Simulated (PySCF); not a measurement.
# Timings for C4H2N2SSe: ωB97X-D and B3LYP

C4H2N2SSe (SMILES N#Cc1cnsc1[SeH]) has 10 atoms, and is taken here as neutral and with spin multiplicity 1. A run at the B3LYP/def2-SVP level (144 basis functions) took 9.1 s in PySCF, on 1 thread of an Arm Neoverse V2. Every run below took under a minute.

Neighbour distances include: C–Se 1.88 Å, N–S 1.63 Å, C–S 1.73 Å, C–N 1.15 to 1.30 Å. NMR calculation, computed with PySCF 2.14.0 (with in-house routines). Settings: pcSseg-1 (177 functions); density fitting; continuum solvent, benzene. ωB97X-D took 30 s on 1 thread of an Arm Neoverse V2. Result: mean C shielding 38.6 ppm, mean H shielding 24.72 ppm, HOMO–LUMO gap 8.68 eV.

The geometry is the same as above. Single point, computed with PySCF 2.14.0 (with in-house routines). Settings: def2-SVP (144 functions); density fitting; continuum solvent, benzene. B3LYP took 9.1 s on 1 thread of an Arm Neoverse V2. Result: energy −3062.26735 hartree, HOMO–LUMO gap 4.92 eV, dipole 2.58 D.

Each time is the wall time of a single run on a host shared with other jobs, which makes it rough. The results hold for the settings shown, and need not be converged.
